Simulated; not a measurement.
GeSi2H9O: results and run times by method

GeSi2H9O has 13 atoms, and is taken here as neutral and with spin multiplicity 2. A run at the CCSD(T)/def2-TZVPP level (289 basis functions) needed 21 s, on one NVIDIA H100 GPU and 4 threads of an AMD EPYC 7R13 (Zen 3). Every run below took under five minutes.

Neighbour distances: Si–O 1.63 Å, Ge–H 1.54 Å, Si–H 1.48 to 1.49 Å. No bond of normal length joins Si2H6O and GeH3, which come within 3.29 Å. The geometry need not be a minimum. Single points, run with an electronic-structure code. Settings: unrestricted.

Method     Basis                       Energy (hartree)  Correlation energy (hartree)  Wall time  Hardware                                            Notes
BLYP-D4    def2-TZVPP (289 functions)  −2736.72589       –                             4.7 s      4 threads, AMD EPYC 7R13 (Zen 3)
PBE-D4     def2-TZVPP (289 functions)  −2735.97133       –                             4.3 s      4 threads, AMD EPYC 7R13 (Zen 3)
B97M-V     def2-TZVPP (289 functions)  −2736.12947       –                             16 s       4 threads, AMD EPYC 7R13 (Zen 3)
r²SCAN-D4  def2-TZVPP (289 functions)  −2736.58624       –                             9.0 s      4 threads, AMD EPYC 7R13 (Zen 3)
HF         STO-3G (50 functions)       −2701.99945       –                             0.40 s     4 threads, AMD EPYC 7R13 (Zen 3)
B3LYP-D4   def2-TZVPP (289 functions)  −2736.80743       –                             8.0 s      4 threads, AMD EPYC 7R13 (Zen 3)
PBE0-D4    def2-TZVPP (289 functions)  −2736.09520       –                             9.5 s      4 threads, AMD EPYC 7R13 (Zen 3)
ωB97M-V    def2-TZVPP (289 functions)  −2736.47683       –                             19 s       4 threads, AMD EPYC 7R13 (Zen 3)
PBE-QIDH   def2-TZVPP (289 functions)  −2735.58458       –                             12 s       4 threads, AMD EPYC 7R13 (Zen 3)                    20 frozen orbitals
MP2        def2-QZVPP (556 functions)  −2734.54554       −1.04929                      12 s       1 × NVIDIA H100 + 4 threads, AMD EPYC 7R13 (Zen 3)  20 frozen orbitals
RPA@PBE    def2-TZVPP (289 functions)  −2734.67585       −1.32432                      9.5 s      4 threads, AMD EPYC 7R13 (Zen 3)                    20 frozen orbitals
CCSD(T)    def2-TZVPP (289 functions)  −2734.26326       −0.83277                      21 s       1 × NVIDIA H100 + 4 threads, AMD EPYC 7R13 (Zen 3)  20 frozen orbitals

No ratio to PBE-D4/def2-TZVPP is drawn for the higher levels, because of different hardware or settings or searches for a lower state.

Neighbour distances at the start: Si–O 1.63 to 1.64 Å, Ge–H 1.44 to 1.54 Å, Si–H 1.48 to 1.49 Å. No bond of normal length joins GeH4 and Si2H5O, which come within 2.30 Å. Geometry optimisation, computed with an electronic-structure code. Settings: def2-TZVP (207 functions); unrestricted. PBE0-D4 took 62 s on one NVIDIA H100 GPU and 4 threads of an AMD EPYC 7R13 (Zen 3). Result: energy −2736.08251 hartree, dipole 0.47 D.

The CCSD(T)/def2-TZVPP run was launched with:
    dft run in.yaml --threads 4 --pin off --events-out ev --progress --plain --max-ram 66560MiB --backend cuda --devices 0, --max-vram 37GiB

Times are wall-clock times, each measured once on a host shared with other jobs, which makes it rough. Other jobs may have used the GPU too. The program was a development build of December 2026, and later builds may differ in speed. Unless noted, its times include a search for a lower state from other starts. Results belong to these settings; their convergence is not shown here.
